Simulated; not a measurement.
Timings for C2H9OSbSi: HF and r²SCAN

C2H9OSbSi (SMILES C[CH2][SbH][SiH2]O) has 14 atoms, and is taken here as neutral and with spin multiplicity 1. A run at the r²SCAN-D4/def2-SVP level (131 basis functions) needed 2.1 s, on 2 threads of an Intel Xeon Platinum 8488C (Sapphire Rapids).

Neighbour distances include: Si–Sb 2.56 Å, C–Sb 2.18 Å, Si–O 1.63 Å, C–C 1.51 Å. Single points, run with an electronic-structure code. Hardware for each run: 2 threads of an Intel Xeon Platinum 8488C (Sapphire Rapids).

Method     Basis                     Energy (hartree)  HOMO–LUMO gap (eV)  Wall time  Notes
r²SCAN-D4  def2-SVP (131 functions)  −686.38656        5.01                2.1 s      no search from other starts; core potential
HF         STO-3G (60 functions)     −6690.89088       –                   0.50 s

No cost ratio is given, since the runs differ in settings.

The r²SCAN-D4/def2-SVP run was launched with:
    dft run input.yaml --threads 2 --pin off --max-ram 6090MiB --events-out events.jsonl --progress --plain --runs-dir runs

Times are wall-clock times, each measured once on a host shared with other jobs, which makes it rough. The times of the program are those of a development build of December 2026. Unless noted, its times include a search for a lower state from other starts. The results hold for the settings shown, and need not be converged.
